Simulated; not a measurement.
The cost of calculations on C3H2LiNa

C3H2LiNa has 7 atoms, and is taken here as neutral and with spin multiplicity 1. A run at the r²SCAN-D4/def2-SVP level (76 basis functions) needed 2.1 s, on 2 threads of an Intel Xeon at 2.5 GHz (Skylake/Cascade Lake). Every run below took under ten seconds.

Neighbour distances include: Na–C 2.54 to 2.87 Å, Na–Li 2.76 Å, C–C 1.26 to 1.34 Å, Li–C 1.92 Å. Single points, computed with an electronic-structure code. Hardware for each run: 2 threads of an Intel Xeon at 2.5 GHz (Skylake/Cascade Lake).

Method     Basis                    Energy (hartree)  Wall time  Notes
r²SCAN-D4  def2-SVP (76 functions)  −284.97278        2.1 s      no search from other starts
HF         STO-3G (31 functions)    −280.41890        0.31 s

No cost ratio is given, since the runs differ in settings.

The r²SCAN-D4/def2-SVP run was launched with:
    dft run input.yaml --threads 2 --pin off --max-ram 4350MiB --events-out events.jsonl --progress --plain --runs-dir runs

Each time is the wall time of a single run on a shared host, where other jobs can slow it. The program was a development build of December 2026, and later builds may differ in speed. Unless noted, its times include a search for a lower state from other starts. Results belong to these settings; their convergence is not shown here.
